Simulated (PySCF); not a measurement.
# C5H10ClFO: results and run times by method

C5H10ClFO (SMILES CCOC(C)C(F)Cl) has 18 atoms, and is taken here as neutral and with spin multiplicity 1. A TDDFT calculation at the PBE0/def2-SVPD level (253 basis functions) took 66 s in PySCF, on 1 thread of an Arm Neoverse V1. Every run below took under five minutes.

Neighbour distances include: C–Cl 1.78 Å, C–F 1.36 Å, C–O 1.41 to 1.42 Å, C–C 1.52 to 1.54 Å. TDDFT calculations with polarisability, computed with PySCF 2.14.0 (with in-house routines). Settings: density fitting.

| Method | Basis | Lowest singlet excitation (eV) | HOMO–LUMO gap (eV) | Wall time | Hardware | Notes |
| --- | --- | --- | --- | --- | --- | --- |
| B97-D | 6-31G* (136 functions) | 5.89 | 5.80 | 23 s | 1 thread, Intel Xeon Platinum 8488C (Sapphire Rapids) | 1 singlet and 5 triplets; Tamm–Dancoff |
| PBE0 | def2-SVPD (253 functions) | 6.86 | 8.11 | 66 s | 1 thread, Arm Neoverse V1 | 6 singlets and 2 triplets |

No cost ratio is given, since the runs differ in hardware and settings.

Times are wall-clock times, each measured once on a shared host, where other jobs can slow it. Results belong to these settings; their convergence is not shown here.
